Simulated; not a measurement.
# What HF and r²SCAN cost for CH2GaO

CH2GaO (SMILES [CH]1=[Ga-2][O]1.[H+]) has 5 atoms, and is taken here with a charge of −1 and with spin multiplicity 1. A run at the r²SCAN-D4/def2-SVPD level (97 basis functions) took 0.68 s, on 2 threads of an Intel Xeon 6975P-C (Granite Rapids). Every run below took under ten seconds.

Neighbour distances: Ga–O 2.24 Å, Ga–C 2.11 Å, C–O 1.27 Å, C–H 1.14 Å. No bond of normal length joins CHGaO and H, which come within 2.15 Å. Single points, run with an electronic-structure code. Each run used 2 threads of an Intel Xeon 6975P-C (Granite Rapids).

| Method | Basis | Energy (hartree) | HOMO–LUMO gap (eV) | Wall time | Notes |
| --- | --- | --- | --- | --- | --- |
| r²SCAN-D4 | def2-SVPD (97 functions) | −2038.93298 | 2.44 | 0.68 s | no search from other starts |
| HF | STO-3G (30 functions) | −2012.96529 | – | 0.18 s |  |

No cost ratio is given, since the runs differ in settings. The highest filled level lies above zero in at least one run, where the extra charge is then held only by the finite basis.

The r²SCAN-D4/def2-SVPD run was launched with `dft run input.yaml --threads 2 --pin off --max-ram 4350MiB --events-out events.jsonl --progress --plain --runs-dir runs`.

Each time is the wall time of a single run on a host shared with other jobs, which makes it rough. The times of the program are those of a development build of December 2026. Unless noted, its times include a search for a lower state from other starts. The results hold for the settings shown, and need not be converged.
